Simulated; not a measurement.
What PBE and r²SCAN cost for LiYS2

The system is a crystal of composition LiYS2. A relaxation of cell and atoms at the r²SCAN level (4 atoms, 9×9×9 k mesh) finished in 93 s, on 1 thread of an Arm Neoverse V1.

Starting cell: 4 atoms, space group R-3m, edges of 6.536 Å, angles of 34.8°, 20.27 Å³ per atom. Relaxations of cell and atoms, computed with an electronic-structure code. Settings: a 9×9×9 k mesh; no spin polarisation. Hardware for each run: 1 thread of an Arm Neoverse V1.

Method  Basis        Relaxed volume (Å³/atom)  Gap (eV)  Wall time
PBE     PAW, 420 eV  20.46                     2.01      28 s
r²SCAN  PAW, 500 eV  20.42                     2.41      93 s

No cost ratio is given, since the runs differ in settings.

The r²SCAN run was launched with:
    dft run input.yaml --threads 1 --pin off --max-ram 2560MiB --backend cpu --events-out ev --progress --plain --runs-dir out

Times are wall-clock times, each measured once on a host shared with other jobs, which makes it rough. The program was a development build of December 2026, and later builds may differ in speed. Gaps are read on the k mesh, which can miss the band edges. Results belong to these settings; their convergence is not shown here.
